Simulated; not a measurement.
# What BLYP and B2GP-PLYP cost for C2H9AlN2

C2H9AlN2 (SMILES C[N](C)[AlH][NH2]) has 14 atoms, and is taken here as neutral and with spin multiplicity 3, which need not be its ground state. A run at the B2GP-PLYP/def2-mTZVPP level (153 basis functions) finished in 12 s, on 4 threads of an Intel Xeon Platinum 8581C (Emerald Rapids). Every run below took under a minute.

Neighbour distances include: Al–N 1.77 to 1.78 Å, C–N 1.44 Å, Al–H 1.58 Å, N–H 1.01 Å. Single points, run with an electronic-structure code. Settings: unrestricted. Hardware for each run: 4 threads of an Intel Xeon Platinum 8581C (Emerald Rapids).

| Method | Basis | Energy (hartree) | Dipole (D) | Wall time | Notes |
| --- | --- | --- | --- | --- | --- |
| BLYP | aug-cc-pVDZ (200 functions) | −433.37283 | 3.85 | 25 s | also forces |
| PBE0 | aug-cc-pVDZ (200 functions) | −433.11711 | – | 36 s |  |
| B2GP-PLYP | def2-mTZVPP (153 functions) | −433.08973 | – | 12 s | 9 frozen orbitals; also forces |

No ratio to BLYP/aug-cc-pVDZ is drawn for PBE0/aug-cc-pVDZ or B2GP-PLYP/def2-mTZVPP, since the runs differ in settings.

The B2GP-PLYP/def2-mTZVPP run was launched with `dft run in.yaml --threads 4 --pin off --events-out ev --progress --plain --max-ram 10444MiB`.

Each time is the wall time of a single run on a shared host, where other jobs can slow it. The program was a development build of December 2026, and later builds may differ in speed. Unless noted, its times include a search for a lower state from other starts. The results hold for the settings shown, and need not be converged.
